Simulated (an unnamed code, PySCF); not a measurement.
# The cost of calculations on C5H7F

C5H7F (SMILES FCC1=CCC1) has 13 atoms, and is taken here as neutral and with spin multiplicity 1. A run at the CCSD(T)/def2-SVP level (119 basis functions) needed 15 s in the unnamed code, on 2 threads of an Intel Xeon at 2.7 GHz.

Neighbour distances: C–F 1.37 Å, C–C 1.34 to 1.56 Å, C–H 1.09 to 1.11 Å. Single points, computed with the unnamed code. Each one ran with 2 threads of an Intel Xeon at 2.7 GHz.

| Method | Basis | Energy (hartree) | Correlation energy (hartree) | Wall time | Notes |
| --- | --- | --- | --- | --- | --- |
| MP2 | def2-TZVPP (284 functions) | −293.97255 | −1.06829 | 9.3 s | 6 frozen orbitals |
| CCSD(T) | def2-SVP (119 functions) | −293.50707 | −0.93962 | 15 s | 6 frozen orbitals |

No cost ratio is given, since the runs differ in settings.

Another geometry was used too. Neighbour distances: C–F 1.38 Å, C–C 1.33 to 1.55 Å, C–H 1.07 to 1.10 Å. NMR calculation with field gradients, computed with PySCF 2.14.0 (with in-house routines). Settings: pcSseg-1 (137 functions); density fitting; PBE0. Result: mean C shielding 98.6 ppm, mean H shielding 27.86 ppm, HOMO–LUMO gap 7.47 eV.

Another geometry was used too. Neighbour distances: C–F 1.37 Å, C–C 1.33 to 1.55 Å, C–H 1.07 to 1.10 Å. Single point, computed with the unnamed code. Settings: def2-SVP (119 functions); no search from other starts. r²SCAN-D4 took 2.4 s on 2 threads of an Intel Xeon at 2.7 GHz. Result: energy −294.13463 hartree.

The CCSD(T)/def2-SVP run was launched with `dft run input.yaml --threads 2 --pin off --max-ram 4350MiB --events-out events.jsonl --progress --plain --runs-dir runs`.

Times are wall-clock times, each measured once on a shared host, where other jobs can slow it. The unnamed code was a development build of December 2026, and later builds may differ in speed. Unless noted, its times include a search for a lower state from other starts. Results belong to these settings; their convergence is not shown here.
